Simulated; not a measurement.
How long does CCSD(T) take for CH8BN2?

CH8BN2 (SMILES [CH2][BH-](N)[NH3+]) has 12 atoms, and is taken here as neutral and with spin multiplicity 2. A run at the CCSD(T)/def2-SVP level (96 basis functions) finished in 26 s, on 2 threads of an Arm Neoverse V1. Every run below took under a minute.

Neighbour distances include: B–N 1.49 to 1.72 Å, B–C 1.59 Å, N–H 1.02 Å, C–H 1.10 Å. Single points, run with an electronic-structure code. Settings: unrestricted. Hardware for each run: 2 threads of an Arm Neoverse V1.

Method   Basis                       Energy (hartree)  Correlation energy (hartree)  Dipole (D)  Wall time  Notes
PBE0     def2-TZVPD (220 functions)  −177.11185        –                             3.42        8.7 s      also forces
MP2      def2-TZVPP (236 functions)  −176.88705        −0.71301                      –           7.5 s      4 frozen orbitals
CCSD(T)  def2-SVP (96 functions)     −176.61311        −0.64222                      –           26 s       4 frozen orbitals

No ratio to PBE0/def2-TZVPD is drawn for MP2/def2-TZVPP or CCSD(T)/def2-SVP, since the runs differ in settings.

The CCSD(T)/def2-SVP run was launched with:
    dft run input.yaml --threads 2 --pin off --max-ram 4350MiB --events-out events.jsonl --progress --plain --runs-dir runs

Each time is the wall time of a single run on a shared host, where other jobs can slow it. The program was a development build of December 2026, and later builds may differ in speed. Unless noted, its times include a search for a lower state from other starts. The results hold for the settings shown, and need not be converged.
